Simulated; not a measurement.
# The cost of calculations on CH8BFSi2

CH8BFSi2 (SMILES BC([SiH3])[SiH2]F) has 13 atoms, and is taken here as neutral and with spin multiplicity 1. A run at the CCSD(T)/def2-TZVPP level (289 basis functions) needed 4.4 min, on 4 threads of an Arm Neoverse V1.

Neighbour distances include: Si–F 1.60 Å, Si–C 1.86 to 1.89 Å, B–C 1.54 Å, Si–H 1.48 to 1.49 Å. Single points, run with an electronic-structure code. Hardware for each run: 4 threads of an Arm Neoverse V1.

| Method | Basis | Energy (hartree) | Correlation energy (hartree) | HOMO–LUMO gap (eV) | Dipole (D) | Wall time | Notes |
| --- | --- | --- | --- | --- | --- | --- | --- |
| PBE-D4 | def2-TZVPP (289 functions) | −746.23045 | – | 4.94 | 1.64 | 3.7 s | also forces |
| r²SCAN-D4 | def2-TZVPP (289 functions) | −746.59783 | – | 5.59 | 1.63 | 7.0 s | also forces |
| B3LYP-D4 | def2-TZVPP (289 functions) | −746.80842 | – | 6.83 | 1.67 | 7.5 s | also forces |
| PBE0-D4 | def2-TZVPP (289 functions) | −746.31057 | – | 7.22 | – | 4.1 s |  |
| ωB97X-V | def2-TZVPP (289 functions) | −746.59722 | – | 11.76 | – | 11 s |  |
| B2PLYP | def2-TZVPP (289 functions) | −746.37174 | – | – | – | 8.0 s | 13 frozen orbitals |
| MP2 | def2-QZVPP (551 functions) | −745.53241 | −0.83871 | – | – | 43 s | 13 frozen orbitals |
| CCSD(T) | def2-TZVPP (289 functions) | −745.53316 | −0.86588 | – | – | 4.4 min | 13 frozen orbitals |

At the same numerical settings on the same kind of machine, r²SCAN-D4/def2-TZVPP took about 1.9 times as long as PBE-D4/def2-TZVPP, and B3LYP-D4/def2-TZVPP about 2.1 times. No ratio to PBE-D4/def2-TZVPP is drawn for the other higher levels, since the runs differ in settings.

The CCSD(T)/def2-TZVPP run was launched with `dft run in.yaml --threads 4 --pin off --events-out ev --progress --plain --max-ram 10444MiB`.

Each time is the wall time of a single run on a shared host, where other jobs can slow it. The times of the program are those of a development build of December 2026. Unless noted, its times include a search for a lower state from other starts. Results belong to these settings; their convergence is not shown here.
